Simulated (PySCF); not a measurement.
# C5H6F2O3: results and run times by method

C5H6F2O3 (SMILES C=COC(=O)COC(F)F) has 16 atoms, and is taken here as neutral and with spin multiplicity 1. An NMR calculation at the PBE0/pcSseg-1 level (200 basis functions) took 31 s in PySCF, on 1 thread of an Arm Neoverse V2. Every run below took under five minutes.

Neighbour distances: C–F 1.34 to 1.36 Å, C–O 1.20 to 1.41 Å, C–C 1.32 to 1.52 Å, C–H 1.07 to 1.10 Å. NMR calculations with field gradients, computed with PySCF 2.14.0 (with in-house routines). Settings: density fitting. Hardware for each run: 1 thread of an Arm Neoverse V2.

| Method | Basis | Mean C shielding (ppm) | Mean H shielding (ppm) | HOMO–LUMO gap (eV) | Wall time | Notes |
| --- | --- | --- | --- | --- | --- | --- |
| revPBE | IGLO-II (256 functions) | 64.8 | 26.39 | 4.78 | 71 s | also a triplet excitation |
| PBE0 | pcSseg-1 (200 functions) | 63.6 | 25.85 | 7.04 | 31 s | also fields on a grid |

No cost ratio is given, since the runs differ in settings.

Each time is the wall time of a single run on a shared host, where other jobs can slow it. Results belong to these settings; their convergence is not shown here.
